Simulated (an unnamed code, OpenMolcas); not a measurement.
# Timings for C5H14N2: HF and PBE0

C5H14N2 has 21 atoms, and is taken here with a charge of −1 and with spin multiplicity 2. A run at the PBE0-D4/6-31++G** level (210 basis functions) took 48 s in the unnamed code, on 2 threads of an AMD EPYC 7R13 (Zen 3).

Neighbour distances: C–N 1.45 Å, C–H 1.09 to 1.11 Å. Single point, computed with OpenMolcas 26.06. Settings: ANO-RCC-VDZP (168 functions); unrestricted; DKH2; RICD fitting. HF result: energy −306.49892 hartree.

The highest filled level lies above zero in at least one run, where the extra charge is then held only by the finite basis.

Another geometry was used too. Neighbour distances: C–N 1.29 to 1.58 Å, C–H 0.96 to 1.18 Å. The geometry need not be a minimum. Single point, computed with the unnamed code. Settings: 6-31++G** (210 functions); unrestricted. PBE0-D4 took 48 s on 2 threads of an AMD EPYC 7R13 (Zen 3). Result: energy −307.94300 hartree.

The PBE0-D4/6-31++G** run was launched with `dft run in.yaml --threads 2 --pin off --events-out ev --progress --plain --max-ram 22528MiB --backend cpu`.

Each time is the wall time of a single run on a host shared with other jobs, which makes it rough. The unnamed code was a development build of December 2026, and later builds may differ in speed. Unless noted, its times include a search for a lower state from other starts. The results hold for the settings shown, and need not be converged.
